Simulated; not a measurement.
# How long does RPA@HSE06 take for Au4?

Au4 has 4 atoms, and is taken here with a charge of −1 and with spin multiplicity 4, which need not be its ground state. A run at the RPA@HSE06/def2-SVPD level (140 basis functions) needed 11 s, on 4 threads of an Arm Neoverse V2.

Neighbour distances: Au–Au 2.61 to 2.65 Å. Single point, run with an electronic-structure code. Settings: def2-SVPD (140 functions); unrestricted; no search from other starts; core potential. RPA@HSE06 (no frozen orbitals) took 11 s on 4 threads of an Arm Neoverse V2. Result: energy −540.91581 hartree, correlation energy −1.80672 hartree.

The starting geometry is the same as above. Geometry optimisation, run with an electronic-structure code. Settings: def2-SVPD (140 functions); unrestricted; no search from other starts; core potential. PBE0-D4 took 1.8 min on 4 threads of an Arm Neoverse V2. Result: energy −543.03772 hartree.

The RPA@HSE06 run was launched with `dft run in.yaml --threads 4 --pin off --events-out ev --progress --plain --max-ram 3916MiB`.

Each time is the wall time of a single run on a shared host, where other jobs can slow it. The program was a development build of December 2026, and later builds may differ in speed. The results hold for the settings shown, and need not be converged.
